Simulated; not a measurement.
W2: results and run times by method

W2 has 2 atoms, and is taken here with a charge of +1 and with spin multiplicity 6, which need not be its ground state. A run at the B2PLYP/def2-QZVPP level (162 basis functions) finished in 20 s, on one NVIDIA H100 GPU and 2 threads of an AMD EPYC 7R13 (Zen 3). Every run below took under five minutes.

Neighbour distances: W–W 2.28 Å. Single points, computed with an electronic-structure code. Settings: unrestricted; core potential.

Method   Basis                       Energy (hartree)  Correlation energy (hartree)  Wall time  Hardware                                            Notes
PBE      def2-SVP (64 functions)     −133.79190        –                             22 s       1 thread, AMD EPYC 7R13 (Zen 3)
r²SCAN   def2-SVP (64 functions)     −133.77369        –                             35 s       1 thread, AMD EPYC 7R13 (Zen 3)                     also forces
HF       def2-SVP (64 functions)     −132.36941        –                             10 s       1 thread, AMD EPYC 7R13 (Zen 3)
B3LYP    def2-SVP (64 functions)     −133.73812        –                             14 s       1 thread, AMD EPYC 7R13 (Zen 3)
r²SCANh  def2-SVP (64 functions)     −133.72069        –                             57 s       1 thread, AMD EPYC 7R13 (Zen 3)
ωB97M-V  def2-SVP (64 functions)     −133.47117        –                             1.8 min    1 thread, AMD EPYC 7R13 (Zen 3)                     also forces
B2PLYP   def2-SVP (64 functions)     −133.28377        –                             32 s       1 thread, AMD EPYC 7R13 (Zen 3)                     8 frozen orbitals
B2PLYP   def2-QZVPP (162 functions)  −133.32835        –                             20 s       1 × NVIDIA H100 + 2 threads, AMD EPYC 7R13 (Zen 3)  8 frozen orbitals
RPA@PBE  def2-SVP (64 functions)     −132.76065        −0.47940                      20 s       1 thread, AMD EPYC 7R13 (Zen 3)                     8 frozen orbitals

No ratio to PBE/def2-SVP is drawn for the higher levels, because of different hardware or settings or searches for a lower state. ⟨S²⟩ of the unrestricted determinant reaches 9.95, against 8.75 for a pure spin state.

The B2PLYP/def2-QZVPP run was launched with:
    dft run in.yaml --threads 2 --pin off --events-out ev --progress --plain --max-ram 16896MiB --backend cuda --devices 0, --max-vram 18GiB

Times are wall-clock times, each measured once on a host shared with other jobs, which makes it rough. Other jobs may have used the GPU too. The times of the program are those of a development build of December 2026. Unless noted, its times include a search for a lower state from other starts. The results hold for the settings shown, and need not be converged.
